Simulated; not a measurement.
The cost of calculations on GePH2

GePH2 has 4 atoms, and is taken here with a charge of +1 and with spin multiplicity 3, which need not be its ground state. A run at the CCSDT(Q)/cc-pVTZ level (105 basis functions) took 23 s, on one NVIDIA H100 GPU and 2 threads of an AMD EPYC 7R13 (Zen 3). Every run below took under a minute.

Neighbour distances: Ge–P 2.14 Å, Ge–H 1.56 Å, P–H 1.42 Å. Single points, computed with an electronic-structure code.

Method    Basis                    Energy (hartree)  Correlation energy (hartree)  Wall time  Hardware                                            Notes
LDA       cc-pVTZ (105 functions)  −2414.78258       –                             1.5 s      1 × NVIDIA H100 + 2 threads, AMD EPYC 7R13 (Zen 3)  unrestricted
PBE       cc-pVTZ (105 functions)  −2418.75444       –                             1.8 s      1 × NVIDIA H100 + 2 threads, AMD EPYC 7R13 (Zen 3)  unrestricted
r²SCAN    cc-pVTZ (105 functions)  −2419.19143       –                             1.8 s      1 × NVIDIA H100 + 2 threads, AMD EPYC 7R13 (Zen 3)  unrestricted
HF        cc-pVTZ (105 functions)  −2416.99283       –                             5.5 s      1 thread, AMD EPYC 7R13 (Zen 3)                     unrestricted
B3LYP     cc-pVTZ (105 functions)  −2419.29608       –                             1.9 s      1 × NVIDIA H100 + 2 threads, AMD EPYC 7R13 (Zen 3)  unrestricted
PBE0      cc-pVTZ (105 functions)  −2418.83669       –                             1.8 s      1 × NVIDIA H100 + 2 threads, AMD EPYC 7R13 (Zen 3)  unrestricted
ωB97M-V   cc-pVTZ (105 functions)  −2419.08628       –                             2.8 s      1 × NVIDIA H100 + 2 threads, AMD EPYC 7R13 (Zen 3)  unrestricted
B2PLYP    cc-pVTZ (105 functions)  −2418.69124       –                             1.8 s      1 × NVIDIA H100 + 2 threads, AMD EPYC 7R13 (Zen 3)  19 frozen orbitals; unrestricted
MP2       def2-SVP (60 functions)  −2416.85166       −0.29350                      0.33 s     1 thread, Intel Xeon 6975P-C (Granite Rapids)       14 frozen orbitals; restricted open-shell; no search from other starts
RPA@PBE   cc-pVTZ (105 functions)  −2417.36088       −0.40685                      1.9 s      1 × NVIDIA H100 + 2 threads, AMD EPYC 7R13 (Zen 3)  19 frozen orbitals; unrestricted
CCSD(T)   cc-pVTZ (105 functions)  −2417.23334       −0.24048                      6.0 s      1 × NVIDIA H100 + 2 threads, AMD EPYC 7R13 (Zen 3)  19 frozen orbitals; unrestricted
CCSDT(Q)  cc-pVTZ (105 functions)  −2417.23560       −0.24274                      23 s       1 × NVIDIA H100 + 2 threads, AMD EPYC 7R13 (Zen 3)  19 frozen orbitals; unrestricted

No ratio to PBE/cc-pVTZ is drawn for the higher levels, because of different hardware or settings or searches for a lower state. CCSDT(Q)/cc-pVTZ lies 2.26 millihartree below CCSD(T)/cc-pVTZ.

The CCSDT(Q)/cc-pVTZ run was launched with:
    dft run in.yaml --threads 2 --pin off --events-out ev --progress --plain --max-ram 16896MiB --backend cuda --devices 0, --max-vram 18GiB

Times are wall-clock times, each measured once on a shared host, where other jobs can slow it. Other jobs may have used the GPU too. The program was a development build of December 2026, and later builds may differ in speed. Unless noted, its times include a search for a lower state from other starts. The results hold for the settings shown, and need not be converged.
